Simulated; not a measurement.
The cost of calculations on ErO

The system is a crystal of composition ErO. A run at the r²SCAN+U level (4 atoms, 7×7×7 k mesh) finished in 12 min, on 2 threads of an AMD EPYC 9R45 (Zen 5).

Cell: 4 atoms, space group F-43m, edges of 3.538, 3.538 and 7.077 Å, angles of 60°, 15.66 Å³ per atom. Single points with forces and stress, run with an electronic-structure code. Settings: a 7×7×7 k mesh; spin-polarised. Each run used 2 threads of an AMD EPYC 9R45 (Zen 5).

Method    Basis        Gap (eV)  Pressure (GPa)  Wall time  Notes
LDA+U     PAW, 420 eV  0.35      10.6            1.8 min    U = 2 eV on Er; also fields on a grid
r²SCAN+U  PAW, 500 eV  0.78      19.1            12 min     U = 5 eV on Er

No cost ratio is given, since the runs differ in settings.

The r²SCAN+U run was launched with:
    dft run input.yaml --threads 2 --pin off --max-ram 5632MiB --backend cpu --events-out ev --progress --plain --runs-dir out

Times are wall-clock times, each measured once on a host shared with other jobs, which makes it rough. The times of the program are those of a development build of December 2026. With spin, its times can include a search for a lower state. Gaps are read on the k mesh, which can miss the band edges. Some runs may not have reached the lowest state. The results hold for the settings shown, and need not be converged.
